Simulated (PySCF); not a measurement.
# What ωB97X-D and PBE0 cost for C6H5BF2S

C6H5BF2S (SMILES FB(F)c1ccc(S)cc1) has 15 atoms, and is taken here as neutral and with spin multiplicity 1. An NMR calculation at the PBE0/pcSseg-1 level (202 basis functions) took 69 s in PySCF, on 1 thread of an AMD EPYC. Every run below took under five minutes.

Neighbour distances include: C–S 1.76 Å, B–F 1.32 Å, C–C 1.39 to 1.40 Å, B–C 1.54 Å. TDDFT calculation with polarisability, run with PySCF 2.14.0 (with in-house routines). Settings: def2-SVPD (253 functions); density fitting; continuum solvent, acetone. ωB97X-D (6 singlets) took 2.0 min on 1 thread of an AMD EPYC. Result: lowest singlet excitation 4.89 eV, HOMO–LUMO gap 8.61 eV.

The geometry is the same as above. NMR calculation, run with PySCF 2.14.0 (with in-house routines). Settings: pcSseg-1 (202 functions); density fitting; continuum solvent, water. PBE0 took 69 s on 1 thread of an AMD EPYC. Result: mean C shielding 46.9 ppm, mean H shielding 24.06 ppm, HOMO–LUMO gap 5.24 eV.

Each time is the wall time of a single run on a host shared with other jobs, which makes it rough. The results hold for the settings shown, and need not be converged.
